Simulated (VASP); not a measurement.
CrTe2 at 2 levels of theory: results, times and hardware

The system is a crystal of composition CrTe2. A run at the r²SCAN+U level (3 atoms, 5×5×5 k mesh) needed 2.0 min in VASP, with 1 MPI rank on an Intel Xeon Platinum 8488C (Sapphire Rapids). Every run below took under five minutes.

Cell: 3 atoms, space group Fm-3m, edges of 4.610 Å, angles of 60°, 23.09 Å³ per atom. Single points with populations, run with VASP 6.6.1. Settings: spin-polarised. Each one ran with 1 MPI rank on an Intel Xeon Platinum 8488C (Sapphire Rapids).

Method    Basis                    k mesh  Gap (eV)  Pressure (GPa)  Net moment (μB)  Wall time  Notes
PBE       PAW (Cr_pv, Te), 500 eV  7×7×7   none      7.9             2.52             81 s
r²SCAN+U  PAW (Cr_pv, Te), 520 eV  5×5×5   none      18.4            4.06             2.0 min    U = 8 eV on Cr

No ratio is drawn from the two times, since the runs differ in settings.

The r²SCAN+U run was launched with:
    mpirun -np 1 vasp_std > vasp.out

Each time is the wall time of a single run on a host shared with other jobs, which makes it rough. Results belong to these settings; their convergence is not shown here.
